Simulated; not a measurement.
# Timings for C16H32OS: PBE and PBE0

C16H32OS (SMILES CCCCCCCCCCCCCCSC(C)=O) has 50 atoms, and is taken here as neutral and with spin multiplicity 3, which need not be its ground state. A run at the PBE0-D4/def2-TZVP level (756 basis functions) needed 21 s, on one NVIDIA H100 GPU and 2 threads of an AMD EPYC 7R13 (Zen 3). Every run below took under a minute.

Neighbour distances: C–S 1.80 to 1.84 Å, C–O 1.22 Å, C–C 1.52 to 1.54 Å, C–H 1.11 Å. Single points, run with an electronic-structure code. Settings: def2-TZVP (756 functions); unrestricted; no search from other starts; density fitting. Each one ran with one NVIDIA H100 GPU and 2 threads of an AMD EPYC 7R13 (Zen 3).
- PBE-D4 (started from an earlier run): 12 s; energy −1101.43626 hartree
- PBE0-D4: 21 s; energy −1101.57340 hartree

No ratio is drawn from the two times, since the runs differ in settings.

The PBE0-D4 run was launched with `dft run in.yaml --threads 2 --pin off --events-out ev --progress --plain --max-ram 32768MiB --backend cuda --devices 0, --max-vram 18GiB`.

Times are wall-clock times, each measured once on a shared host, where other jobs can slow it. Other jobs may have used the GPU too. The program was a development build of December 2026, and later builds may differ in speed. The results hold for the settings shown, and need not be converged.
